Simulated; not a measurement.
How long does B3LYP take for SiN2H8O?

SiN2H8O has 12 atoms, and is taken here as neutral and with spin multiplicity 1. A geometry optimisation at the B3LYP/6-31G* level (80 basis functions) needed 2.1 min, on 1 thread of an Intel Xeon at 2.6 GHz (Ice Lake). Every run below took under five minutes.

Neighbour distances at the start include: Si–O 1.68 Å, Si–N 1.72 to 1.73 Å, Si–H 1.48 Å, O–H 0.97 Å. No bond of normal length joins SiN2H6O and H2, which come within 2.22 Å. Geometry optimisation, run with an electronic-structure code. Settings: 6-31G* (80 functions). B3LYP took 2.1 min on 1 thread of an Intel Xeon at 2.6 GHz (Ice Lake). Result: energy −479.09948 hartree, dipole 1.29 D.

Neighbour distances at the start include: Si–O 1.70 Å, Si–N 1.75 to 1.76 Å, Si–H 1.52 Å, O–H 0.98 Å. No bond of normal length joins SiN2H6O and H2, which come within 2.22 Å. Geometry optimisation, computed with an electronic-structure code. Settings: cc-pVDZ (100 functions). revPBE-D4 took 17 s on 2 threads of an AMD EPYC 9R45 (Zen 5). Result: energy −478.99640 hartree, dipole 1.20 D.

The B3LYP/6-31G* run was launched with:
    dft run input.yaml --threads 1 --pin off --max-ram 2048MiB --backend cpu --events-out ev --progress --plain --runs-dir out

Times are wall-clock times, each measured once on a host shared with other jobs, which makes it rough. The program was a development build of December 2026, and later builds may differ in speed. Unless noted, its times include a search for a lower state from other starts. The results hold for the settings shown, and need not be converged.
